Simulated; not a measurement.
# The cost of calculations on CsCaBr3

The system is a crystal of composition CsCaBr3. A relaxation of cell and atoms at the r²SCAN level (10 atoms, 3×3×4 k mesh) took 92 s, on 1 thread of a virtual AMD Turin (Zen 5).

Starting cell: 10 atoms, space group P6_3/mmc, edges of 7.976, 7.976 and 6.815 Å, angles of 90°, 90° and 120°, 37.55 Å³ per atom. Relaxations of cell and atoms, computed with an electronic-structure code. Settings: a 3×3×4 k mesh; no spin polarisation.
- PBE (plane waves to 420 eV with PAW): 78 s on 1 thread of an Arm Neoverse V1; relaxed volume 40.12 Å³/atom, gap 4.21 eV
- r²SCAN (plane waves to 500 eV with PAW): 92 s on 1 thread of a virtual AMD Turin (Zen 5); relaxed volume 37.96 Å³/atom, gap 4.81 eV

No cost ratio is given, since the runs differ in hardware and settings.

The r²SCAN run was launched with `dft run input.yaml --threads 1 --pin off --max-ram 3072MiB --backend cpu --events-out ev --progress --plain --runs-dir out`.

Each time is the wall time of a single run on a host shared with other jobs, which makes it rough. The program was a development build of December 2026, and later builds may differ in speed. Gaps are read on the k mesh, which can miss the band edges. Results belong to these settings; their convergence is not shown here.
